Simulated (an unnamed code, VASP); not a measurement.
# What PBE and PBE0 cost for NiO2

The system is a crystal of composition NiO2. A run at the PBE0-D3(BJ) level (3 atoms, 6×6×4 k mesh) took 37 min in VASP, with 4 MPI ranks on an AMD EPYC 7R13 (Zen 3).

Cell: 3 atoms, space group P-3m1, edges of 2.799, 2.799 and 4.618 Å, angles of 90°, 90° and 120°, 10.44 Å³ per atom. Single points with forces and stress, run with the unnamed code.

| Method | Basis | k mesh | Gap (eV) | Pressure (GPa) | Largest force (eV/Å) | Notes |
| --- | --- | --- | --- | --- | --- | --- |
| PBE-D3(BJ) | PAW, 420 eV | 12×12×6 | 0.99 | 0.6 | 0.026 | no spin polarisation; also populations |
| r²SCAN | PAW, 500 eV | 11×11×6 | 1.39 | −5.4 | 0.428 | spin-polarised; also bands on a path |
| PBEsol0 | PAW, 420 eV | 6×6×3 | 3.41 | −14.7 | 1.158 | spin-polarised; also bands on a path |

No ratio to PBE-D3(BJ) is drawn for r²SCAN or PBEsol0, since the runs differ in hardware and settings.

The cell is the same as above. Single points with forces, stress and populations, run with VASP 6.6.1. Settings: plane waves to 520 eV with PAW (Ni, O); spin-polarised.

| Method | k mesh | Gap (eV) | Pressure (GPa) | Largest force (eV/Å) | Wall time | Hardware | Notes |
| --- | --- | --- | --- | --- | --- | --- | --- |
| PBE | 11×11×6 | 0.93 | 3.6 | 0.031 | 75 s | 1 MPI rank, Intel Xeon Platinum 8488C (Sapphire Rapids) |  |
| r²SCAN | 8×8×5 | 1.38 | −4.1 | 0.306 | 2.8 min | 1 MPI rank, Intel Xeon Platinum 8488C (Sapphire Rapids) | also bands on a path |
| HF | 6×6×3 | 10.72 | −24.0 | 2.301 | 30 min | 4 MPI ranks, Intel Xeon Platinum 8375C (Ice Lake) |  |
| PBE0-D3(BJ) | 6×6×4 | 3.34 | −10.2 | 0.722 | 37 min | 4 MPI ranks, AMD EPYC 7R13 (Zen 3) |  |

No ratio to PBE is drawn for r²SCAN or PBE0-D3(BJ), since the runs differ in hardware or settings. The times of HF and PBE0-D3(BJ) include a first step with PBE, which took 10 s and 21 s.

The starting cell is the same as above. Relaxations of cell and atoms, run with the unnamed code. Further output: fields on a grid. Settings: a 12×12×6 k mesh; no spin polarisation.

| Method | Basis | Relaxed volume (Å³/atom) | Gap (eV) |
| --- | --- | --- | --- |
| PBEsol | PAW, 520 eV | 11.13 | 1.07 |
| r²SCAN | PAW, 500 eV | 10.25 | 1.47 |

Each step of the PBE0-D3(BJ) run was launched with `mpirun -np 4 vasp_std > vasp.out`.

Each time is the wall time of a single run on a shared host, where other jobs can slow it. Gaps are read on the k mesh, which can miss the band edges. Some runs may not have reached the lowest state. The results hold for the settings shown, and need not be converged.
